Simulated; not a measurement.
# How long does HSE06 take for Si16C14N?

The system is a supercell of composition Si16C14N with a charge of −1 per cell. A run at the HSE06 level (31 atoms, 1×1×1 shifted k mesh) finished in 16 s, on one NVIDIA H100 GPU and 4 threads of an AMD EPYC 7R13 (Zen 3). Every run below took under a minute.

Cell: 31 atoms, edges of 6.156, 6.156 and 10.076 Å, angles of 90°, 90° and 120°, 10.67 Å³ per atom. Single points with forces, populations and analysis of states, run with an electronic-structure code. Settings: a 1×1×1 shifted k mesh; no spin polarisation; symmetry off.

| Method | Basis | Gap (eV) | Largest force (eV/Å) | Wall time | Hardware |
| --- | --- | --- | --- | --- | --- |
| r²SCAN | PAW, 500 eV | 1.38 | 0.405 | 7.8 s | 4 threads, AMD EPYC 7R13 (Zen 3) |
| HSE06 | PAW, 420 eV | 2.08 | 0.242 | 16 s | 1 × NVIDIA H100 + 4 threads, AMD EPYC 7R13 (Zen 3) |

No ratio is drawn from the two times, since the runs differ in hardware and settings. At one k point in this cell, the results of HSE06 may be off.

The HSE06 run was launched with `dft run in.yaml --threads 4 --pin off --max-ram 61750MiB --runs-dir r --events-out ev --progress --plain --backend cuda --devices 0, --max-vram 37GiB`.

Times are wall-clock times, each measured once on a host shared with other jobs, which makes it rough. Other jobs may have used the GPU too. The times of the program are those of a development build of December 2026. Gaps lie between the cell's highest filled and lowest empty level on the k mesh. The 1×1×1 mesh is coarse, and a denser one would cost more. The results hold for the settings shown, and need not be converged.
